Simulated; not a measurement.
# How long does HSE06 take for CuB32P32?

The system is a supercell of composition CuB32P32 with a charge of +1 per cell. A run at the HSE06 level (65 atoms, 1×1×1 shifted k mesh) finished in 8.8 s, on one NVIDIA GB200 GPU and 8 threads of an Arm Neoverse V2. Every run below took under ten seconds.

Cell: 65 atoms, edges of 9.040 Å, angles of 90°, 11.37 Å³ per atom. Single point with forces, populations and analysis of states, run with an electronic-structure code. Settings: plane waves to 420 eV with PAW; a 1×1×1 shifted k mesh; no spin polarisation; symmetry off. HSE06 took 8.8 s on one NVIDIA GB200 GPU and 8 threads of an Arm Neoverse V2. Result: largest force 0.043 eV/Å.

At one k point in this cell, the results of HSE06 may be off.

Starting cell: 65 atoms, edges of 9.040 Å, angles of 90°, 11.37 Å³ per atom. Its atoms' positions may differ from those above. Relaxation of the atoms, computed with an electronic-structure code. Further output: populations. Settings: plane waves to 420 eV with PAW; a 1×1×1 shifted k mesh; no spin polarisation; symmetry off. PBEsol took 3.5 s on one NVIDIA GB200 GPU and 8 threads of an Arm Neoverse V2. Result: gap 1.91 eV.

The HSE06 run was launched with `dft run in.yaml --threads 8 --pin off --max-ram 118750MiB --runs-dir r --events-out ev --progress --plain --backend cuda --devices 0, --max-vram 170GiB`.

Each time is the wall time of a single run on a host shared with other jobs, which makes it rough. Other jobs may have used the GPU too. The program was a development build of December 2026, and later builds may differ in speed. Gaps lie between the cell's highest filled and lowest empty level on the k mesh. Results belong to these settings; their convergence is not shown here.
